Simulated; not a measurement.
# How long does CCSD(T) take for C3H8O2?

C3H8O2 (SMILES CC(C)(O)O) has 13 atoms, and is taken here as neutral and with spin multiplicity 1. A run at the CCSD(T)/def2-TZVPP level (267 basis functions) took 3.8 min, on 4 threads of an Arm Neoverse V2. Every run below took under five minutes.

Neighbour distances: C–O 1.41 Å, C–C 1.52 Å, O–H 0.96 Å, C–H 1.09 Å. Single points, run with an electronic-structure code. Each one ran with 4 threads of an Arm Neoverse V2.

| Method | Basis | Energy (hartree) | Correlation energy (hartree) | HOMO–LUMO gap (eV) | Dipole (D) | Wall time | Notes |
| --- | --- | --- | --- | --- | --- | --- | --- |
| LDA | def2-TZVPP (267 functions) | −267.50979 | – | 6.37 | – | 1.2 s |  |
| BLYP-D4 | def2-TZVPP (267 functions) | −269.62665 | – | 6.24 | – | 1.9 s |  |
| B97M-V | def2-TZVPP (267 functions) | −269.66283 | – | 7.06 | – | 9.5 s |  |
| r²SCAN-D4 | def2-TZVPP (267 functions) | −269.56104 | – | 7.47 | 0.14 | 4.7 s | also forces |
| HSE06-D4 | def2-TZVPP (267 functions) | −269.39277 | – | 8.13 | – | 2.9 s |  |
| PBE0-D4 | def2-TZVPP (267 functions) | −269.40752 | – | 8.90 | – | 2.7 s |  |
| r²SCAN0-D4 | def2-TZVPP (267 functions) | −269.52932 | – | 9.67 | – | 4.7 s |  |
| B2PLYP | def2-TZVPP (267 functions) | −269.49494 | – | – | – | 5.5 s | 5 frozen orbitals |
| MP2 | def2-QZVPP (525 functions) | −269.20356 | −1.08171 | – | – | 28 s | 5 frozen orbitals |
| RPA@PBE | def2-TZVPP (267 functions) | −269.66969 | −1.61302 | – | – | 6.0 s | 5 frozen orbitals |
| CCSD(T) | def2-TZVPP (267 functions) | −269.19292 | −1.08373 | – | – | 3.8 min | 5 frozen orbitals |

With matching settings and hardware, B2PLYP/def2-TZVPP took about 4.6 times as long as LDA/def2-TZVPP, RPA@PBE/def2-TZVPP about 5.0 times and CCSD(T)/def2-TZVPP about 190 times. No ratio to LDA/def2-TZVPP is drawn for r²SCAN-D4/def2-TZVPP or MP2/def2-QZVPP, since the runs differ in settings.

The CCSD(T)/def2-TZVPP run was launched with `dft run in.yaml --threads 4 --pin off --events-out ev --progress --plain --max-ram 10444MiB`.

Times are wall-clock times, each measured once on a host shared with other jobs, which makes it rough. The program was a development build of December 2026, and later builds may differ in speed. Unless noted, its times include a search for a lower state from other starts. The results hold for the settings shown, and need not be converged.
